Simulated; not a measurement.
# CH4F2SSn: results and run times by method

CH4F2SSn (SMILES C[S][SnH]([F])[F]) has 9 atoms, and is taken here as neutral and with spin multiplicity 1. A run at the CCSD(T)/def2-TZVPP level (241 basis functions) took 10 s, on one NVIDIA H100 GPU and 2 threads of an AMD EPYC 7R13 (Zen 3). Every run below took under a minute.

Neighbour distances include: Sn–S 2.35 Å, Sn–F 1.91 Å, C–S 1.82 Å, Sn–H 1.69 Å. Single points, run with an electronic-structure code. Settings: core potential.

| Method | Basis | Energy (hartree) | Correlation energy (hartree) | HOMO–LUMO gap (eV) | Dipole (D) | Wall time | Hardware | Notes |
| --- | --- | --- | --- | --- | --- | --- | --- | --- |
| LDA | def2-TZVPP (241 functions) | −849.53556 | – | 3.76 | – | 1.8 s | 2 threads, AMD EPYC 7R13 (Zen 3) |  |
| revPBE-D4 | def2-TZVPP (241 functions) | −852.80959 | – | 3.98 | – | 2.8 s | 2 threads, AMD EPYC 7R13 (Zen 3) |  |
| B97M-V | def2-TZVPP (241 functions) | −852.73065 | – | 4.53 | – | 12 s | 2 threads, AMD EPYC 7R13 (Zen 3) |  |
| r²SCAN-D4 | def2-TZVPP (241 functions) | −852.84959 | – | 4.45 | 2.11 | 6.5 s | 2 threads, AMD EPYC 7R13 (Zen 3) | also forces |
| HSE06-D4 | def2-TZVPP (241 functions) | −852.51012 | – | 5.36 | – | 4.8 s | 2 threads, AMD EPYC 7R13 (Zen 3) |  |
| PBE0-D4 | def2-TZVPP (241 functions) | −852.53004 | – | 6.13 | – | 4.4 s | 2 threads, AMD EPYC 7R13 (Zen 3) |  |
| r²SCAN0-D4 | def2-TZVPP (241 functions) | −852.78294 | – | 6.46 | – | 8.0 s | 2 threads, AMD EPYC 7R13 (Zen 3) |  |
| B2PLYP | def2-TZVPP (241 functions) | −852.41919 | – | – | – | 9.0 s | 2 threads, AMD EPYC 7R13 (Zen 3) | 12 frozen orbitals |
| MP2 | def2-QZVPP (443 functions) | −851.65161 | −1.46531 | – | – | 9.5 s | 1 × NVIDIA H100 + 2 threads, AMD EPYC 7R13 (Zen 3) | 12 frozen orbitals |
| RPA@PBE | def2-TZVPP (241 functions) | −851.87611 | −1.79613 | – | – | 8.0 s | 2 threads, AMD EPYC 7R13 (Zen 3) | 12 frozen orbitals |
| CCSD(T) | def2-TZVPP (241 functions) | −851.39679 | −1.23696 | – | – | 10 s | 1 × NVIDIA H100 + 2 threads, AMD EPYC 7R13 (Zen 3) | 12 frozen orbitals |

At the same numerical settings on the same kind of machine, PBE0-D4/def2-TZVPP took about 2.5 times as long as LDA/def2-TZVPP, B2PLYP/def2-TZVPP about 5.1 times and RPA@PBE/def2-TZVPP about 4.6 times. No ratio to LDA/def2-TZVPP is drawn for r²SCAN-D4/def2-TZVPP, MP2/def2-QZVPP or CCSD(T)/def2-TZVPP, since the runs differ in hardware or settings.

The CCSD(T)/def2-TZVPP run was launched with `dft run in.yaml --threads 2 --pin off --events-out ev --progress --plain --max-ram 32768MiB --backend cuda --devices 0, --max-vram 18GiB`.

Times are wall-clock times, each measured once on a shared host, where other jobs can slow it. Other jobs may have used the GPU too. The times of the program are those of a development build of December 2026. Unless noted, its times include a search for a lower state from other starts. Results belong to these settings; their convergence is not shown here.
